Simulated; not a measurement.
# How long does r²SCAN take for K2GeCl6?

The system is a crystal of composition K2GeCl6. A run at the r²SCAN level (9 atoms, 6×6×6 k mesh) took 2.1 min, on 1 thread of an Intel Xeon Platinum 8375C (Ice Lake).

Cell: 9 atoms, space group Fm-3m, edges of 7.080 Å, angles of 60°, 27.88 Å³ per atom. Single points, run with an electronic-structure code. Settings: a 6×6×6 k mesh; no spin polarisation. Each one ran with 1 thread of an Intel Xeon Platinum 8375C (Ice Lake).

| Method | Basis | Gap (eV) | Pressure (GPa) | Largest force (eV/Å) | Wall time | Notes |
| --- | --- | --- | --- | --- | --- | --- |
| PBE | PAW, 420 eV | 1.92 | – | – | 16 s | started from an earlier run; also analysis of states |
| r²SCAN | PAW, 500 eV | 2.31 | −1.5 | 0.205 | 2.1 min | also forces, stress, bands on a path, DOS, Bader charges, populations and fields on a grid |

No ratio is drawn from the two times, since the runs differ in settings.

The r²SCAN run was launched with `dft run input.yaml --threads 1 --pin off --max-ram 2560MiB --backend cpu --events-out ev --progress --plain --runs-dir out`.

Each time is the wall time of a single run on a host shared with other jobs, which makes it rough. The times of the program are those of a development build of December 2026. Gaps are read on the k mesh, which can miss the band edges. Results belong to these settings; their convergence is not shown here.
